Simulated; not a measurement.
# C7H7CoO3: results and run times by method

C7H7CoO3 has 18 atoms, and is taken here with a charge of −1 and with spin multiplicity 2. A run at the PBE0-D4/def2-TZVP level (397 basis functions) finished in 12 s, on one NVIDIA H100 GPU and 2 threads of an AMD EPYC 7R13 (Zen 3). Every run below took under a minute.

Neighbour distances: Co–C 1.77 to 2.09 Å, C–O 1.16 Å, C–C 1.43 to 1.51 Å, C–H 1.10 to 1.11 Å. Single points, run with an electronic-structure code. Settings: def2-TZVP (397 functions); unrestricted; no search from other starts. Hardware for each run: one NVIDIA H100 GPU and 2 threads of an AMD EPYC 7R13 (Zen 3).

| Method | Energy (hartree) | Wall time | Notes |
| --- | --- | --- | --- |
| LDA | −1873.10850 | 33 s | started from an earlier run |
| PBE-D4 | −1878.93029 | 14 s | started from an earlier run |
| B97M-V | −1879.31805 | 15 s | started from an earlier run |
| r²SCAN-D4 | −1879.43040 | 15 s | started from an earlier run |
| LC-ωPBE | −1879.12199 | 16 s | started from an earlier run |
| PBE0-D4 | −1878.86109 | 12 s |  |

No ratio to PBE-D4 is drawn for the higher levels, because of different settings or a start from an earlier run. The highest filled level lies above zero in at least one run, where the extra charge is then held only by the finite basis.

The PBE0-D4 run was launched with `dft run in.yaml --threads 2 --pin off --events-out ev --progress --plain --max-ram 32768MiB --backend cuda --devices 0, --max-vram 18GiB`.

Times are wall-clock times, each measured once on a host shared with other jobs, which makes it rough. Other jobs may have used the GPU too. The times of the program are those of a development build of December 2026. The results hold for the settings shown, and need not be converged.
